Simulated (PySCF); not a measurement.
SiNH6: results and run times by method

SiNH6 has 8 atoms, and is taken here as neutral and with spin multiplicity 2. A run at the CCSD(T)/def2-TZVPP level (157 basis functions) needed 15 min in PySCF, on 2 threads of an Arm Neoverse V1.

Neighbour distances: Si–H 1.49 to 1.57 Å, N–H 1.03 Å. No bond of normal length joins SiH4 and NH2, which come within 1.58 Å. The geometry comes from a search for a transition state. Single points, run with PySCF 2.14.0. Settings: def2-TZVPP (157 functions); unrestricted; density fitting. Each one ran with 2 threads of an Arm Neoverse V1.

Method     Energy (hartree)  Correlation energy (hartree)  Dipole (D)  Wall time  Notes
PBE-D4     −347.55944        –                             1.50        13 s
SVWN5      −346.11226        –                             1.62        10 s
r²SCAN-D4  −347.72524        –                             1.51        36 s
B3LYP-D4   −347.82336        –                             1.52        14 s
PBE0-D4    −347.59258        –                             1.52        2.3 min
ωB97M-V    −347.71318        –                             1.53        61 s
B2PLYP     −347.60957        –                             –           2.1 min    6 frozen orbitals
MP2        −347.16355        −0.34413                      –           36 s       6 frozen orbitals
CCSD(T)    −347.22234        −0.40293                      –           15 min     6 frozen orbitals

At the same numerical settings on the same kind of machine, ωB97M-V took about 4.7 times as long as PBE-D4, B2PLYP about 9.9 times and MP2 about 2.8 times. No ratio to PBE-D4 is drawn for CCSD(T), because of possibly different loads on the hosts. MP2 gives 85 % of the correlation energy of CCSD(T).

The CCSD(T) run was launched with:
    python input.py

Each time is the wall time of a single run on a shared host, where other jobs can slow it. The results hold for the settings shown, and need not be converged.
